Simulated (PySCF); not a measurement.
# How long does PBE0 take for C5H13AlO2S?

C5H13AlO2S (SMILES CS(=O)C1CCC[O+]1[AlH3-]) has 22 atoms, and is taken here as neutral and with spin multiplicity 1. An NMR calculation at the PBE0/pcSseg-1 level (232 basis functions) finished in 54 s in PySCF, on 1 thread of an Arm Neoverse V2. Every run below took under a minute.

Neighbour distances include: S–O 1.51 Å, C–S 1.80 to 1.86 Å, Al–O 2.00 Å, C–O 1.42 to 1.45 Å. NMR calculations, computed with PySCF 2.14.0 (with in-house routines). Settings: pcSseg-1 (232 functions); density fitting. Each one ran with 1 thread of an Arm Neoverse V2.
- PBE0 (continuum solvent, water): 54 s; mean C shielding 130.2 ppm, mean H shielding 27.87 ppm, HOMO–LUMO gap 7.03 eV
- WP04: 51 s; mean C shielding 116.0 ppm, mean H shielding 28.47 ppm, HOMO–LUMO gap 6.27 eV

No ratio is drawn from the two times, since the runs differ in settings.

Times are wall-clock times, each measured once on a shared host, where other jobs can slow it. The results hold for the settings shown, and need not be converged.
